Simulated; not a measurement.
# What PBE and PBE0 cost for K2TeBr6

The system is a crystal of composition K2TeBr6. A run at the PBE0 level (9 atoms, 4×4×4 k mesh) took 36 s, on 4 threads of an AMD EPYC 9R45 (Zen 5). Every run below took under a minute.

Starting cell: 9 atoms, space group Fm-3m, edges of 7.598 Å, angles of 60°, 34.47 Å³ per atom. Relaxations of cell and atoms, run with an electronic-structure code. Settings: a 4×4×4 k mesh; no spin polarisation.
- PBE (plane waves to 420 eV with PAW): 34 s on 1 thread of an Intel Xeon Platinum 8259CL (Cascade Lake); relaxed volume 36.34 Å³/atom, gap 1.95 eV
- r²SCAN (plane waves to 500 eV with PAW (an earlier set)): 9.8 s on 4 threads of an AMD EPYC 9R45 (Zen 5); relaxed volume 34.63 Å³/atom, gap 2.09 eV

No cost ratio is given, since the runs differ in hardware and settings.

Another cell: 9 atoms, space group Fm-3m, edges of 7.610 Å, angles of 60°, 34.63 Å³ per atom. Single point with forces, stress, DOS, Bader charges, populations and fields on a grid, run with an electronic-structure code. Settings: plane waves to 420 eV with PAW (an earlier set); a 4×4×4 k mesh; no spin polarisation. PBE0 took 36 s on 4 threads of an AMD EPYC 9R45 (Zen 5). Result: gap 3.12 eV, pressure 0.0 GPa, largest force 0.182 eV/Å.

The PBE0 run was launched with `dft run input.yaml --threads 4 --pin off --max-ram 10240MiB --backend cpu --events-out ev --progress --plain --runs-dir out`.

Times are wall-clock times, each measured once on a host shared with other jobs, which makes it rough. The program was a development build of December 2026, and later builds may differ in speed. Gaps are read on the k mesh, which can miss the band edges. Results belong to these settings; their convergence is not shown here.
